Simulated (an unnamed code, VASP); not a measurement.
# What r²SCAN cost for BaPtH4

The system is a crystal of composition BaPtH4. A relaxation of cell and atoms at the r²SCAN+rVV10 level (6 atoms, 6×6×8 k mesh) needed 15 min in VASP, with 1 MPI rank on an AMD EPYC (Zen 5).

Starting cell: 6 atoms, space group P-6m2, edges of 5.396, 5.396 and 3.100 Å, angles of 90°, 90° and 120°, 13.03 Å³ per atom. Relaxation of cell and atoms, run with VASP 6.6.1. Settings: plane waves to 550 eV with PAW (Ba_sv, H, Pt); a 6×6×8 k mesh; no spin polarisation. r²SCAN+rVV10 took 15 min with 1 MPI rank on an AMD EPYC (Zen 5). Result: relaxed volume 13.40 Å³/atom, no gap.

The time of r²SCAN+rVV10 includes a first relaxation with PBE, which took 2.4 min.

Starting cell: 6 atoms, space group P-6m2, edges of 4.964, 4.964 and 3.942 Å, angles of 90°, 90° and 120°, 14.02 Å³ per atom. Relaxation of cell and atoms, run with the unnamed code. Further output: fields on a grid. Settings: plane waves to 420 eV with PAW; a 6×6×6 k mesh; no spin polarisation; PBEsol. Result: relaxed volume 13.03 Å³/atom, no gap.

Each step of the r²SCAN+rVV10 run was launched with `mpirun -np 1 vasp_std > vasp.out`.

Each time is the wall time of a single run on a host shared with other jobs, which makes it rough. The results hold for the settings shown, and need not be converged.
